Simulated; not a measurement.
# Timings for C2H6AlB: PBE, CCSD(T) and more

C2H6AlB has 10 atoms, and is taken here as neutral and with spin multiplicity 1. A run at the CCSD(T)/def2-TZVPP level (219 basis functions) needed 70 s, on 2 threads of an Arm Neoverse V2. Every run below took under five minutes.

Neighbour distances include: Al–C 1.80 to 2.26 Å, Al–B 2.21 Å, B–C 1.47 to 1.67 Å, Al–H 1.58 Å. Single points, computed with an electronic-structure code. Settings: def2-TZVPP (219 functions). Each run used 2 threads of an Arm Neoverse V2.
- PBE-D4: 2.5 s; energy −346.80398 hartree
- r²SCAN-D4: 5.5 s; energy −346.99897 hartree
- B3LYP-D4: 3.5 s; energy −347.13513 hartree
- PBE0-D4: 3.4 s; energy −346.84569 hartree, HOMO–LUMO gap 5.53 eV
- ωB97M-V: 11 s; energy −347.01338 hartree
- CCSD(T) (8 frozen orbitals): 70 s; energy −346.40381 hartree, correlation energy −0.59569 hartree

On like hardware and at like settings, r²SCAN-D4 took about 2.2 times as long as PBE-D4, ωB97M-V about 4.2 times and CCSD(T) about 28 times.

The CCSD(T) run was launched with `dft run in.yaml --threads 2 --pin off --events-out ev --progress --plain --max-ram 4352MiB`.

Each time is the wall time of a single run on a shared host, where other jobs can slow it. The program was a development build of December 2026, and later builds may differ in speed. Unless noted, its times include a search for a lower state from other starts. Results belong to these settings; their convergence is not shown here.
